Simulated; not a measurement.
# What r²SCAN and CCSD(T) cost for C3H9AlO

C3H9AlO has 14 atoms, and is taken here as neutral and with spin multiplicity 1. A run at the CCSD(T)/def2-SVP level (119 basis functions) took 33 s, on 2 threads of an Intel Xeon at 2.5 GHz (Skylake/Cascade Lake). Every run below took under a minute.

Neighbour distances include: Al–O 1.98 Å, Al–C 1.96 to 1.97 Å, C–O 1.51 Å, C–C 1.50 Å. Single points, run with an electronic-structure code. Each run used 2 threads of an Intel Xeon at 2.5 GHz (Skylake/Cascade Lake).
- MP2 (def2-TZVPP, 292 functions; 9 frozen orbitals): 26 s; energy −436.55427 hartree, correlation energy −0.85599 hartree
- CCSD(T) (def2-SVP, 119 functions; 9 frozen orbitals): 33 s; energy −436.15955 hartree, correlation energy −0.76910 hartree

No cost ratio is given, since the runs differ in settings.

Another geometry was used too. Neighbour distances include: Al–O 1.83 Å, Al–C 1.99 to 2.01 Å, C–O 1.52 Å, C–C 1.52 Å. Single point, run with an electronic-structure code. Settings: def2-SVP (119 functions); no search from other starts. r²SCAN-D4 took 8.8 s on 2 threads of an Intel Xeon at 2.5 GHz (Skylake/Cascade Lake). Result: energy −437.00768 hartree, HOMO–LUMO gap 6.04 eV.

The CCSD(T)/def2-SVP run was launched with `dft run input.yaml --threads 2 --pin off --max-ram 5220MiB --events-out events.jsonl --progress --plain --runs-dir runs`.

Times are wall-clock times, each measured once on a shared host, where other jobs can slow it. The program was a development build of December 2026, and later builds may differ in speed. Unless noted, its times include a search for a lower state from other starts. The results hold for the settings shown, and need not be converged.
